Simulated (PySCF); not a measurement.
# Timings for PrHO2: PBE and M06-L

PrHO2 has 4 atoms, and is taken here with a charge of +1 and with spin multiplicity 1. A run at the M06-L level (63 basis functions) needed 3.0 s in PySCF, on 2 threads of an Arm Neoverse V1, building on an earlier run. Every run below took under ten seconds.

Neighbour distances: Pr–O 1.80 to 1.99 Å, Pr–H 2.85 Å, O–H 0.97 Å. Single points with forces, computed with PySCF 2.14.0. Settings: Pr lcecp-2-SVP with ECP47, O def2-SVP, H def2-SVP (63 functions); density fitting; one f electron in the core, outside the multiplicity; started from an earlier run. Each one ran with 2 threads of an Arm Neoverse V1.
- PBE: 2.5 s; energy −189.92124 hartree, HOMO–LUMO gap 3.94 eV
- M06-L: 3.0 s; energy −190.02644 hartree, HOMO–LUMO gap 4.83 eV

No cost ratio is given, because of a start from an earlier run.

The M06-L run was launched with `OMP_NUM_THREADS=2 python run.py`.

Times are wall-clock times, each measured once on a shared host, where other jobs can slow it. The results hold for the settings shown, and need not be converged.
